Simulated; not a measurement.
# The cost of calculations on C4H4FNS

C4H4FNS (SMILES Fc1ccn(S)c1) has 11 atoms, and is taken here as neutral and with spin multiplicity 1. A run at the CCSD(T)/def2-SVP level (122 basis functions) finished in 32 s, on 2 threads of an Arm Neoverse V1. Every run below took under a minute.

Neighbour distances include: N–S 1.72 Å, C–F 1.34 Å, C–N 1.39 Å, C–C 1.39 to 1.43 Å. Single points, computed with an electronic-structure code. Each run used 2 threads of an Arm Neoverse V1.

| Method | Basis | Energy (hartree) | Correlation energy (hartree) | Wall time | Notes |
| --- | --- | --- | --- | --- | --- |
| MP2 | def2-TZVPP (284 functions) | −706.55014 | −1.25632 | 14 s | 11 frozen orbitals |
| CCSD(T) | def2-SVP (122 functions) | −705.87563 | −1.07675 | 32 s | 11 frozen orbitals |

No ratio is drawn from the two times, since the runs differ in settings.

Another geometry was used too. Neighbour distances include: N–S 1.70 Å, C–F 1.34 Å, C–N 1.36 to 1.37 Å, C–C 1.36 to 1.41 Å. Single point, computed with an electronic-structure code. Settings: def2-SVP (122 functions); no search from other starts. r²SCAN-D4 took 3.3 s on 2 threads of an Arm Neoverse V1. Result: energy −707.02882 hartree, HOMO–LUMO gap 4.51 eV.

The CCSD(T)/def2-SVP run was launched with `dft run input.yaml --threads 2 --pin off --max-ram 5220MiB --events-out events.jsonl --progress --plain --runs-dir runs`.

Each time is the wall time of a single run on a host shared with other jobs, which makes it rough. The program was a development build of December 2026, and later builds may differ in speed. Unless noted, its times include a search for a lower state from other starts. The results hold for the settings shown, and need not be converged.
